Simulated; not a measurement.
# How long does HSE06 take for Sr32O31?

The system is a supercell of composition Sr32O31. A run at the HSE06 level (63 atoms, 1×1×1 shifted k mesh) took 13 s, on one NVIDIA GB200 GPU and 8 threads of an Arm Neoverse V2.

Cell: 63 atoms, edges of 10.245 Å, angles of 90°, 17.07 Å³ per atom. Single point with forces, populations and analysis of states, computed with an electronic-structure code. Settings: plane waves to 420 eV with PAW; a 1×1×1 shifted k mesh; no spin polarisation; symmetry off. HSE06 took 13 s on one NVIDIA GB200 GPU and 8 threads of an Arm Neoverse V2. Result: gap 1.55 eV, largest force 0.030 eV/Å.

Starting cell: 63 atoms, edges of 10.245 Å, angles of 90°, 17.07 Å³ per atom. Its atoms' positions may differ from those above. Relaxation of the atoms, computed with an electronic-structure code. Further output: populations. Settings: plane waves to 420 eV with PAW; a 1×1×1 shifted k mesh; no spin polarisation; symmetry off. PBEsol took 2.8 s on one NVIDIA GB200 GPU and 8 threads of an Arm Neoverse V2. Result: gap 0.68 eV.

The HSE06 run was launched with `dft run in.yaml --threads 8 --pin off --max-ram 118750MiB --runs-dir r --events-out ev --progress --plain --backend cuda --devices 0, --max-vram 170GiB`.

Each time is the wall time of a single run on a host shared with other jobs, which makes it rough. Other jobs may have used the GPU too. The times of the program are those of a development build of December 2026. Gaps lie between the cell's highest filled and lowest empty level on the k mesh. Results belong to these settings; their convergence is not shown here.
